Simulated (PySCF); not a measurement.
# The cost of calculations on C3H9Pr

C3H9Pr has 13 atoms, and is taken here as neutral and with spin multiplicity 1. A run at the CAM-B3LYP level (120 basis functions) needed 23 s in PySCF, on 2 threads of an Intel Xeon Platinum 8259CL (Cascade Lake), building on an earlier run. Every run below took under a minute.

Neighbour distances: Pr–C 2.45 Å, C–H 1.11 to 1.12 Å. Single points with forces, run with PySCF 2.14.0. Settings: Pr lcecp-1-SVP with ECP48, C def2-SVP, H def2-SVP (120 functions); density fitting; 2 f electrons in the core, outside the multiplicity; started from an earlier run. Each run used 2 threads of an Intel Xeon Platinum 8259CL (Cascade Lake).
- BLYP: 20 s; energy −152.34878 hartree, HOMO–LUMO gap 2.60 eV, dipole 4.47 D
- r²SCAN: 30 s; energy −152.39929 hartree, HOMO–LUMO gap 3.39 eV, dipole 4.91 D
- CAM-B3LYP: 23 s; energy −152.34434 hartree, HOMO–LUMO gap 6.44 eV, dipole 5.34 D
- TPSSh: 30 s; energy −152.48911 hartree, HOMO–LUMO gap 3.68 eV, dipole 5.03 D

No ratio to BLYP is drawn for r²SCAN, CAM-B3LYP or TPSSh, because of a start from an earlier run.

The CAM-B3LYP run was launched with `OMP_NUM_THREADS=2 python run.py`.

Each time is the wall time of a single run on a shared host, where other jobs can slow it. The results hold for the settings shown, and need not be converged.
